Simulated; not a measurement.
# The cost of calculations on ScSi7O16

The system is a supercell of composition ScSi7O16 with a charge of +1 per cell. A run at the HSE06 level (24 atoms, 1×1×1 shifted k mesh) took 1.7 min, on 8 threads of an AMD EPYC 7R43 (Zen 3), building on an earlier run. Every run below took under five minutes.

Cell: 24 atoms, edges of 8.726, 8.726 and 7.186 Å, angles of 65.7°, 65.7° and 48.6°, 15.27 Å³ per atom. Single points with forces, computed with an electronic-structure code. Settings: a 1×1×1 shifted k mesh; spin-polarised; total moment held. Each run used 8 threads of an AMD EPYC 7R43 (Zen 3).
- LDA (plane waves to 420 eV with PAW (an earlier set)): 8.8 s; gap 0.07 eV, largest force 0.504 eV/Å, net moment 2.00 μB
- PBE (plane waves to 550 eV with PAW (an earlier set)): 5.2 s; gap 0.10 eV, largest force 0.015 eV/Å, net moment 2.00 μB
- r²SCAN (plane waves to 500 eV with PAW (an earlier set)): 19 s; gap 0.18 eV, largest force 0.383 eV/Å, net moment 2.00 μB
- HSE06 (plane waves to 420 eV with PAW (an earlier set); started from an earlier run; also populations, field gradients and analysis of states): 1.7 min; gap 0.66 eV, largest force 1.145 eV/Å, net moment 2.00 μB

No ratio to PBE is drawn for r²SCAN or HSE06, since the runs differ in settings. The gap is 0.59 eV wider with HSE06 than with LDA. At one k point in this cell, the results of HSE06 may be off.

The HSE06 run was launched with `dft run input.yaml --threads 8 --pin off --max-ram 18841MiB --backend cpu --events-out ev --progress --plain --runs-dir out`.

Times are wall-clock times, each measured once on a host shared with other jobs, which makes it rough. The times of the program are those of a development build of December 2026. With spin, its times can include a search for a lower state. Gaps lie between the cell's highest filled and lowest empty level on the k mesh. The 1×1×1 mesh is coarse, and a denser one would cost more. Results belong to these settings; their convergence is not shown here.
